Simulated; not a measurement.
What HF and r²SCAN cost for BSi2SbH6

BSi2SbH6 has 10 atoms, and is taken here as neutral and with spin multiplicity 1. A run at the r²SCAN-D4/def2-SVP level (106 basis functions) took 1.4 s, on 2 threads of an Intel Xeon 6975P-C (Granite Rapids). Every run below took under ten seconds.

Neighbour distances include: B–Sb 2.07 Å, Si–Si 2.32 Å, B–Si 1.96 Å, Si–H 1.46 to 1.49 Å. Single points, run with an electronic-structure code. Hardware for each run: 2 threads of an Intel Xeon 6975P-C (Granite Rapids).

Method     Basis                     Energy (hartree)  HOMO–LUMO gap (eV)  Wall time  Notes
r²SCAN-D4  def2-SVP (106 functions)  −847.44164        0.84                1.4 s      no search from other starts; core potential
HF         STO-3G (56 functions)     −6850.39474       –                   0.46 s

No ratio is drawn from the two times, since the runs differ in settings.

The r²SCAN-D4/def2-SVP run was launched with:
    dft run input.yaml --threads 2 --pin off --max-ram 4350MiB --events-out events.jsonl --progress --plain --runs-dir runs

Each time is the wall time of a single run on a host shared with other jobs, which makes it rough. The times of the program are those of a development build of December 2026. Unless noted, its times include a search for a lower state from other starts. Results belong to these settings; their convergence is not shown here.
